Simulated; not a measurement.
# CH3NSi2: results and run times by method

CH3NSi2 has 7 atoms, and is taken here as neutral and with spin multiplicity 1. A run at the CCSD(T)/def2-TZVP level (154 basis functions) took 30 s, on 1 thread of an Intel Xeon at 2.7 GHz.

Neighbour distances: Si–N 1.60 to 1.73 Å, Si–C 1.91 Å, C–H 1.10 to 1.11 Å. Single points, computed with an electronic-structure code. Hardware for each run: 1 thread of an Intel Xeon at 2.7 GHz.

| Method | Basis | Energy (hartree) | Correlation energy (hartree) | HOMO–LUMO gap (eV) | Dipole (D) | Wall time | Notes |
| --- | --- | --- | --- | --- | --- | --- | --- |
| PBE0 | def2-TZVPD (187 functions) | −673.31683 | – | 3.36 | 1.94 | 7.5 s | also forces |
| CCSD(T) | def2-TZVP (154 functions) | −672.58305 | −0.62593 | – | – | 30 s | 12 frozen orbitals |

No ratio is drawn from the two times, since the runs differ in settings.

Another geometry was used too. Neighbour distances: Si–N 1.61 to 1.71 Å, Si–C 1.93 Å, C–H 1.09 Å. Single point, run with an electronic-structure code. Settings: def2-SVP (79 functions); no search from other starts. r²SCAN-D4 took 1.7 s on 1 thread of an Intel Xeon at 2.7 GHz. Result: energy −673.25342 hartree, HOMO–LUMO gap 1.84 eV.

The CCSD(T)/def2-TZVP run was launched with `dft run input.yaml --threads 1 --pin off --max-ram 2610MiB --events-out events.jsonl --progress --plain --runs-dir runs`.

Each time is the wall time of a single run on a shared host, where other jobs can slow it. The program was a development build of December 2026, and later builds may differ in speed. Unless noted, its times include a search for a lower state from other starts. The results hold for the settings shown, and need not be converged.
